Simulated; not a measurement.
# What r²SCAN and CCSD(T) cost for YNH2F2

YNH2F2 has 6 atoms, and is taken here as neutral and with spin multiplicity 3, which need not be its ground state. A run at the CCSD(T)/def2-TZVP level (145 basis functions) finished in 2.3 min, on 2 threads of an Intel Xeon Platinum 8488C (Sapphire Rapids). Every run below took under five minutes.

Neighbour distances: Y–F 2.29 to 2.40 Å, Y–N 2.56 Å, N–H 1.02 Å. Single points, run with an electronic-structure code. Settings: unrestricted. Each one ran with 2 threads of an Intel Xeon Platinum 8488C (Sapphire Rapids).
- r²SCAN-D4 (def2-SVP, 83 functions; no search from other starts; core potential): 2.8 s; energy −293.67977 hartree
- HF (STO-3G, 44 functions): 0.77 s; energy −3548.45090 hartree

No ratio is drawn from the two times, since the runs differ in settings.

Another geometry was used too. Neighbour distances: Y–F 1.99 Å, Y–N 2.52 Å, N–H 1.03 Å. Single point, computed with an electronic-structure code. Settings: def2-TZVP (145 functions); unrestricted; core potential. CCSD(T) (3 frozen orbitals) took 2.3 min on 2 threads of an Intel Xeon Platinum 8488C (Sapphire Rapids). Result: energy −293.57630 hartree, correlation energy −0.95808 hartree.

Another geometry was used too. Neighbour distances: Y–F 2.00 Å, Y–N 2.13 Å, N–H 1.02 Å. Single point, run with an electronic-structure code. Settings: def2-TZVPD (175 functions); unrestricted; core potential. PBE0 took 4.2 s on 2 threads of an Intel Xeon Platinum 8488C (Sapphire Rapids). Result: energy −293.88331 hartree.

The CCSD(T)/def2-TZVP run was launched with `dft run input.yaml --threads 2 --pin off --max-ram 5220MiB --events-out events.jsonl --progress --plain --runs-dir runs`.

Each time is the wall time of a single run on a shared host, where other jobs can slow it. The times of the program are those of a development build of December 2026. Unless noted, its times include a search for a lower state from other starts. The results hold for the settings shown, and need not be converged.
